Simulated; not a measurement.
# What PBE and r²SCAN cost for TlI

The system is a crystal of composition TlI. A run at the r²SCAN level (4 atoms, 6×6×6 k mesh) finished in 12 s, on 1 thread of an AMD EPYC 9R45 (Zen 5), building on an earlier run. Every run below took under a minute.

Cell: 4 atoms, space group P4/nmm, edges of 6.064, 6.064 and 4.297 Å, angles of 90°, 39.50 Å³ per atom. Single points, run with an electronic-structure code. Settings: a 6×6×6 k mesh; no spin polarisation; started from an earlier run. Each one ran with 1 thread of an AMD EPYC 9R45 (Zen 5).

| Method | Basis | Gap (eV) | Wall time | Notes |
| --- | --- | --- | --- | --- |
| PBE | PAW, 420 eV | 1.84 | 15 s | also bands on a path |
| r²SCAN | PAW, 500 eV | 2.18 | 12 s | also analysis of states |

No ratio is drawn from the two times, since the runs differ in settings.

The r²SCAN run was launched with `dft run input.yaml --threads 1 --pin off --max-ram 2560MiB --backend cpu --events-out ev --progress --plain --runs-dir out`.

Each time is the wall time of a single run on a host shared with other jobs, which makes it rough. The times of the program are those of a development build of December 2026. Gaps are read on the k mesh, which can miss the band edges. The results hold for the settings shown, and need not be converged.
